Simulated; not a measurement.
# Timings for C10H5O4Rh: PBE, MP2 and more

C10H5O4Rh has 20 atoms, and is taken here as neutral and with spin multiplicity 3, which need not be its ground state. A run at the MP2/def2-SVP level (252 basis functions) took 19 s, on 4 threads of an Intel Xeon 6975P-C (Granite Rapids), building on an earlier run. Every run below took under a minute.

Neighbour distances: Rh–C 1.96 to 2.11 Å, C–O 1.14 to 1.15 Å, C–C 1.40 Å, C–H 1.09 to 1.10 Å. Single points, run with an electronic-structure code. Settings: unrestricted; no search from other starts; started from an earlier run. Each run used 4 threads of an Intel Xeon 6975P-C (Granite Rapids).

| Method | Basis | Energy (hartree) | Correlation energy (hartree) | Wall time | Notes |
| --- | --- | --- | --- | --- | --- |
| PBE-D4 | def2-TZVP (504 functions) | −795.10011 | – | 17 s | core potential |
| r²SCAN-D4 | def2-TZVP (504 functions) | −795.51929 | – | 30 s | core potential |
| HF | STO-3G (102 functions) | −5311.98719 | – | 7.5 s |  |
| PBE0-D4 | def2-TZVP (504 functions) | −795.02984 | – | 45 s | core potential |
| r²SCAN0-D4 | def2-TZVP (504 functions) | −795.33237 | – | 56 s | core potential |
| MP2 | def2-SVP (252 functions) | −792.58171 | −2.39991 | 19 s | 14 frozen orbitals; core potential |

No ratio to PBE-D4/def2-TZVP is drawn for the higher levels, because of different settings or a start from an earlier run. ⟨S²⟩ of the unrestricted determinant reaches 3.03, against 2.00 for a pure spin state.

The MP2/def2-SVP run was launched with `dft run in.yaml --threads 4 --pin off --events-out ev --progress --plain --max-ram 9574MiB`.

Each time is the wall time of a single run on a host shared with other jobs, which makes it rough. The times of the program are those of a development build of December 2026. The results hold for the settings shown, and need not be converged.
